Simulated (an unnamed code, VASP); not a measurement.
# Timings for Rh2ZnAl: PBE and r²SCAN

The system is a crystal of composition Rh2ZnAl. A relaxation of cell and atoms at the r²SCAN level (4 atoms, 14×14×14 k mesh) needed 87 s in the unnamed code, on 1 thread of an Arm Neoverse V2.

Starting cell: 4 atoms, space group Fm-3m, edges of 4.253 Å, angles of 60°, 13.60 Å³ per atom. Relaxation of cell and atoms, run with the unnamed code. Settings: plane waves to 500 eV with PAW; a 14×14×14 k mesh; no spin polarisation. r²SCAN took 87 s on 1 thread of an Arm Neoverse V2. Result: relaxed volume 13.21 Å³/atom, no gap.

The cell is the same as at the start above. Single point with fields on a grid, run with VASP 6.6.1. Settings: plane waves to 500 eV with PAW (Al, Rh_pv, Zn); a 6×6×6 k mesh; no spin polarisation; PBE. Result: no gap, pressure 0.3 GPa.

The r²SCAN run was launched with `dft run input.yaml --threads 1 --pin off --max-ram 2560MiB --backend cpu --events-out ev --progress --plain --runs-dir out`.

Times are wall-clock times, each measured once on a host shared with other jobs, which makes it rough. The times of the unnamed code are those of a development build of December 2026. The results hold for the settings shown, and need not be converged.
